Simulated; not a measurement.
# What MP2 and CCSD(T) cost for C3H6AlFO

C3H6AlFO (SMILES [CH2][CH][O][Al]([CH3])[F]) has 12 atoms, and is taken here as neutral and with spin multiplicity 3, which need not be its ground state. A run at the CCSD(T)/def2-SVP level (118 basis functions) took 74 s, on 2 threads of an Arm Neoverse V1.

Neighbour distances include: Al–F 1.67 Å, Al–O 1.71 Å, Al–C 1.93 Å, C–O 1.36 Å. Single points, computed with an electronic-structure code. Settings: unrestricted. Each run used 2 threads of an Arm Neoverse V1.
- MP2 (def2-TZVPP, 281 functions; 10 frozen orbitals): 14 s; energy −534.51402 hartree, correlation energy −1.01754 hartree
- CCSD(T) (def2-SVP, 118 functions; 10 frozen orbitals): 74 s; energy −533.93050 hartree, correlation energy −0.87074 hartree

No ratio is drawn from the two times, since the runs differ in settings.

The CCSD(T)/def2-SVP run was launched with `dft run input.yaml --threads 2 --pin off --max-ram 5220MiB --events-out events.jsonl --progress --plain --runs-dir runs`.

Each time is the wall time of a single run on a host shared with other jobs, which makes it rough. The times of the program are those of a development build of December 2026. Unless noted, its times include a search for a lower state from other starts. Results belong to these settings; their convergence is not shown here.
